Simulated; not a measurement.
What HF and r²SCAN cost for C5H7ClS

C5H7ClS (SMILES CC(=S)C=CCCl) has 14 atoms, and is taken here as neutral and with spin multiplicity 1. A run at the r²SCAN-D4/def2-SVP level (141 basis functions) finished in 2.1 s, on 4 threads of an Arm Neoverse V1. Every run below took under ten seconds.

Neighbour distances: C–Cl 1.80 Å, C–S 1.64 Å, C–C 1.34 to 1.49 Å, C–H 1.08 to 1.09 Å. Single points, computed with an electronic-structure code. Each one ran with 4 threads of an Arm Neoverse V1.

Method     Basis                     Energy (hartree)  Wall time  Notes
r²SCAN-D4  def2-SVP (141 functions)  −1052.51714       2.1 s      no search from other starts
HF         STO-3G (50 functions)     −1038.78447       0.24 s

No cost ratio is given, since the runs differ in settings.

The r²SCAN-D4/def2-SVP run was launched with:
    dft run input.yaml --threads 4 --pin off --max-ram 7830MiB --events-out events.jsonl --progress --plain --runs-dir runs

Each time is the wall time of a single run on a shared host, where other jobs can slow it. The program was a development build of December 2026, and later builds may differ in speed. Unless noted, its times include a search for a lower state from other starts. Results belong to these settings; their convergence is not shown here.
